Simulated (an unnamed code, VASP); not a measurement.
# TiRu4: results and run times by method

The system is a crystal of composition TiRu4. A run at the r²SCAN level (5 atoms, 12×12×4 k mesh) finished in 28 s in the unnamed code, on 1 thread of an Intel Xeon Platinum 8488C (Sapphire Rapids).

Starting cell: 5 atoms, space group P-3m1, edges of 2.766, 2.766 and 10.774 Å, angles of 90°, 90° and 120°, 14.27 Å³ per atom. Relaxation of cell and atoms, run with VASP 6.6.1. Settings: plane waves to 500 eV with PAW (Ru_pv, Ti_sv); a 12×12×4 k mesh; no spin polarisation; PBE. Result: relaxed volume 14.26 Å³/atom, no gap.

Another cell: 5 atoms, space group P-3m1, edges of 2.756, 2.756 and 10.841 Å, angles of 90°, 90° and 120°, 14.27 Å³ per atom. Single point with forces and stress, computed with the unnamed code. Settings: plane waves to 500 eV with PAW; a 12×12×4 k mesh; no spin polarisation. r²SCAN took 28 s on 1 thread of an Intel Xeon Platinum 8488C (Sapphire Rapids). Result: no gap, pressure −5.0 GPa, largest force 0.090 eV/Å.

The r²SCAN run was launched with `dft run input.yaml --threads 1 --pin off --max-ram 2560MiB --backend cpu --events-out ev --progress --plain --runs-dir out`.

Each time is the wall time of a single run on a host shared with other jobs, which makes it rough. The times of the unnamed code are those of a development build of December 2026. The results hold for the settings shown, and need not be converged.
